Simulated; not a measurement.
What BLYP and CCSD(T) cost for B2H4Br2

B2H4Br2 (SMILES [BH2-]1[Br+][BH2-][Br+]1) has 8 atoms, and is taken here as neutral and with spin multiplicity 1. A run at the CCSD(T)/def2-TZVPP level (214 basis functions) needed 2.6 min, on 4 threads of an Arm Neoverse V1. Every run below took under five minutes.

Neighbour distances: B–Br 2.11 Å, B–H 1.19 Å. Single points, run with an electronic-structure code. Hardware for each run: 4 threads of an Arm Neoverse V1.

Method     Basis                       Energy (hartree)  Correlation energy (hartree)  HOMO–LUMO gap (eV)  Dipole (D)  Wall time  Notes
BLYP-D4    def2-TZVPP (214 functions)  −5200.48096       –                             4.97                –           2.2 s
revPBE-D4  def2-TZVPP (214 functions)  −5200.02073       –                             5.00                –           2.2 s
B97M-V     def2-TZVPP (214 functions)  −5199.54965       –                             5.59                –           9.5 s
r²SCAN-D4  def2-TZVPP (214 functions)  −5200.39268       –                             5.51                0.26        5.5 s      also forces
BHLYP-D4   def2-TZVPP (214 functions)  −5200.41861       –                             9.35                –           3.5 s
HSE06-D4   def2-TZVPP (214 functions)  −5199.79865       –                             6.38                –           3.7 s
PBE0-D4    def2-TZVPP (214 functions)  −5199.79430       –                             7.16                –           3.3 s
PBE-QIDH   def2-TZVPP (214 functions)  −5199.16558       –                             –                   –           6.0 s      20 frozen orbitals
MP2        def2-QZVPP (412 functions)  −5198.10887       −1.45014                      –                   –           23 s       20 frozen orbitals
RPA@PBE    def2-TZVPP (214 functions)  −5197.77431       −1.26818                      –                   –           4.1 s      20 frozen orbitals
CCSD(T)    def2-TZVPP (214 functions)  −5197.41863       −0.86104                      –                   –           2.6 min    20 frozen orbitals

At the same numerical settings on the same kind of machine, PBE-QIDH/def2-TZVPP took about 2.7 times as long as BLYP-D4/def2-TZVPP, RPA@PBE/def2-TZVPP about 1.9 times and CCSD(T)/def2-TZVPP about 72 times. No ratio to BLYP-D4/def2-TZVPP is drawn for r²SCAN-D4/def2-TZVPP or MP2/def2-QZVPP, since the runs differ in settings.

The CCSD(T)/def2-TZVPP run was launched with:
    dft run in.yaml --threads 4 --pin off --events-out ev --progress --plain --max-ram 10444MiB

Each time is the wall time of a single run on a host shared with other jobs, which makes it rough. The times of the program are those of a development build of December 2026. Unless noted, its times include a search for a lower state from other starts. Results belong to these settings; their convergence is not shown here.
